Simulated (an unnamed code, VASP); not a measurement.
# The cost of calculations on ScAlTe3

The system is a crystal of composition ScAlTe3. A relaxation of cell and atoms at the r²SCAN+rVV10 level (5 atoms, 6×6×6 k mesh) took 86 s in the unnamed code, on 2 threads of an AMD EPYC 9R45 (Zen 5).

Starting cell: 5 atoms, space group R3m, edges of 10.224 Å, angles of 22.6°, 27.79 Å³ per atom. Relaxation of cell and atoms, run with the unnamed code. Settings: plane waves to 500 eV with PAW; a 6×6×6 k mesh; no spin polarisation. r²SCAN+rVV10 took 86 s on 2 threads of an AMD EPYC 9R45 (Zen 5). Result: relaxed volume 28.77 Å³/atom, gap 0.56 eV.

Another cell: 10 atoms, space group Cm, edges of 10.311, 20.620 and 10.199 Å, angles of 22.9°, 23° and 22.1°, 28.21 Å³ per atom. Single point with forces, stress and fields on a grid, run with VASP 6.6.1. Settings: plane waves to 500 eV with PAW (Al, Sc_sv, Te); a 6×4×6 k mesh; no spin polarisation; PBEsol. Result: gap 0.20 eV, pressure 0.2 GPa, largest force 0.035 eV/Å.

The r²SCAN+rVV10 run was launched with `dft run input.yaml --threads 2 --pin off --max-ram 2211MiB --backend cpu --events-out ev --progress --plain --runs-dir out`.

Times are wall-clock times, each measured once on a host shared with other jobs, which makes it rough. The times of the unnamed code are those of a development build of December 2026. Gaps are read on the k mesh, which can miss the band edges. The results hold for the settings shown, and need not be converged.
